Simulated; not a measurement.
# YGe2: results and run times by method

The system is a crystal of composition YGe2. A relaxation of cell and atoms at the r²SCAN level (6 atoms, 14×14×14 k mesh) needed 4.0 min, on 4 threads of an Arm Neoverse V1.

Starting cell: 6 atoms, space group I4_1/amd, edges of 8.792 Å, angles of 153.7°, 153.7° and 37.5°, 22.15 Å³ per atom. Relaxations of cell and atoms, run with an electronic-structure code. Settings: no spin polarisation.

| Method | Basis | k mesh | Relaxed volume (Å³/atom) | Gap (eV) | Wall time | Hardware | Notes |
| --- | --- | --- | --- | --- | --- | --- | --- |
| LDA | PAW, 420 eV | 12×12×12 | 20.50 | none | 4.3 min | 2 threads, Arm Neoverse V1 | also fields on a grid |
| PBE | PAW, 420 eV | 12×12×12 | 22.08 | none | 2.9 min | 2 threads, Arm Neoverse V1 | also fields on a grid |
| r²SCAN | PAW, 500 eV | 14×14×14 | 21.65 | none | 4.0 min | 4 threads, Arm Neoverse V1 |  |

No ratio to PBE is drawn for r²SCAN, since the runs differ in hardware and settings.

The r²SCAN run was launched with `dft run input.yaml --threads 4 --pin off --max-ram 10240MiB --backend cpu --events-out ev --progress --plain --runs-dir out`.

Each time is the wall time of a single run on a shared host, where other jobs can slow it. The times of the program are those of a development build of December 2026. The results hold for the settings shown, and need not be converged.
